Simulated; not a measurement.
# C2H7BrOSi2 at 3 levels of theory: results, times and hardware

C2H7BrOSi2 (SMILES C=C[SiH2]O[SiH2]Br) has 13 atoms, and is taken here as neutral and with spin multiplicity 1. A run at the CCSD(T)/def2-SVP level (145 basis functions) needed 32 s, on 4 threads of an Arm Neoverse V1.

Neighbour distances include: Si–Br 2.25 Å, Si–O 1.66 to 1.69 Å, Si–C 1.87 Å, C–C 1.35 Å. Single points, run with an electronic-structure code. Each run used 4 threads of an Arm Neoverse V1.

| Method | Basis | Energy (hartree) | Correlation energy (hartree) | Wall time | Notes |
| --- | --- | --- | --- | --- | --- |
| MP2 | def2-TZVPP (323 functions) | −3306.24683 | −1.07364 | 11 s | 22 frozen orbitals |
| CCSD(T) | def2-SVP (145 functions) | −3305.41432 | −0.95319 | 32 s | 22 frozen orbitals |

No ratio is drawn from the two times, since the runs differ in settings.

Another geometry was used too. Neighbour distances include: Si–Br 2.20 Å, Si–O 1.60 to 1.63 Å, Si–C 1.88 Å, C–C 1.32 Å. Single point, run with an electronic-structure code. Settings: def2-SVP (145 functions); no search from other starts. r²SCAN-D4 took 2.3 s on 4 threads of an Arm Neoverse V1. Result: energy −3308.12927 hartree.

The CCSD(T)/def2-SVP run was launched with `dft run input.yaml --threads 4 --pin off --max-ram 7830MiB --events-out events.jsonl --progress --plain --runs-dir runs`.

Times are wall-clock times, each measured once on a host shared with other jobs, which makes it rough. The times of the program are those of a development build of December 2026. Unless noted, its times include a search for a lower state from other starts. The results hold for the settings shown, and need not be converged.
